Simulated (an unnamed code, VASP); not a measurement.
# What PBE and r²SCAN cost for BaIn4

The system is a crystal of composition BaIn4. A run at the r²SCAN level (5 atoms, 6×6×6 k mesh) took 11 min in VASP, with 1 MPI rank on an AMD EPYC 7R13 (Zen 3).

Starting cell: 5 atoms, space group I4/mmm, edges of 7.004 Å, angles of 137.9°, 137.9° and 61°, 30.53 Å³ per atom. Relaxation of cell and atoms, run with the unnamed code. Settings: plane waves to 420 eV with PAW; a 10×10×10 k mesh; no spin polarisation; PBE-D3(BJ). Result: relaxed volume 29.88 Å³/atom, no gap.

Another cell: 5 atoms, space group I4/mmm, edges of 4.910, 4.910 and 6.776 Å, angles of 68.8°, 68.8° and 90°, 28.06 Å³ per atom. Single point with forces and stress, computed with VASP 6.6.1. Settings: plane waves to 550 eV with PAW (Ba_sv, In_d); a 6×6×6 k mesh; no spin polarisation. r²SCAN took 11 min with 1 MPI rank on an AMD EPYC 7R13 (Zen 3). Result: no gap, pressure 4.4 GPa, largest force 0.806 eV/Å.

The forces show that the atoms are well away from equilibrium. The time of r²SCAN includes a first step with PBE, which took 2.2 min.

Each step of the r²SCAN run was launched with `mpirun -np 1 vasp_std > vasp.out`.

Times are wall-clock times, each measured once on a shared host, where other jobs can slow it. The unnamed code was a development build of December 2026. The results hold for the settings shown, and need not be converged.
